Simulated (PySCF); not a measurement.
# What BP86 and PBE0 cost for HSO4

HSO4 (SMILES O=S(=O)([O-])O) has 6 atoms, and is taken here with a charge of −1 and with spin multiplicity 1. An NMR calculation at the PBE0/pcSseg-1 level (97 basis functions) took 6.0 s in PySCF, on 1 thread of an Arm Neoverse N1. Every run below took under a minute.

Neighbour distances: S–O 1.45 to 1.67 Å, O–H 0.95 Å. NMR calculations, run with PySCF 2.14.0 (with in-house routines). Settings: density fitting. Each one ran with 1 thread of an Arm Neoverse N1.

| Method | Basis | Mean H shielding (ppm) | HOMO–LUMO gap (eV) | Wall time |
| --- | --- | --- | --- | --- |
| BP86 | 6-31++G** (100 functions) | 27.61 | 4.39 | 11 s |
| PBE0 | pcSseg-1 (97 functions) | 28.24 | 8.43 | 6.0 s |

No cost ratio is given, since the runs differ in settings.

Times are wall-clock times, each measured once on a host shared with other jobs, which makes it rough. Results belong to these settings; their convergence is not shown here.
